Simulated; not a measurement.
# BeBr2 at 2 levels of theory: results, times and hardware

The system is a crystal of composition BeBr2. A relaxation of cell and atoms at the r²SCAN+rVV10 level (6 atoms, 4×4×8 k mesh) took 1.8 min, on 2 threads of an Arm Neoverse V1.

Starting cell: 6 atoms, space group Pnnm, edges of 5.974, 6.560 and 3.343 Å, angles of 90°, 21.83 Å³ per atom. Relaxation of cell and atoms, run with an electronic-structure code. Further output: fields on a grid. Settings: plane waves to 500 eV with PAW; a 4×4×8 k mesh; no spin polarisation. r²SCAN+rVV10 took 1.8 min on 2 threads of an Arm Neoverse V1. Result: relaxed volume 22.74 Å³/atom, gap 4.69 eV.

Starting cell: 6 atoms, space group Pnnm, edges of 6.285, 6.408 and 4.185 Å, angles of 90°, 28.09 Å³ per atom. Relaxation of cell and atoms, run with an electronic-structure code. Settings: plane waves to 420 eV with PAW; a 4×4×6 k mesh; no spin polarisation. PBEsol took 43 s on 2 threads of an Arm Neoverse V1. Result: relaxed volume 21.83 Å³/atom, gap 4.05 eV.

The r²SCAN+rVV10 run was launched with `dft run input.yaml --threads 2 --pin off --max-ram 2211MiB --backend cpu --events-out ev --progress --plain --runs-dir out`.

Each time is the wall time of a single run on a shared host, where other jobs can slow it. The times of the program are those of a development build of December 2026. Gaps are read on the k mesh, which can miss the band edges. The results hold for the settings shown, and need not be converged.
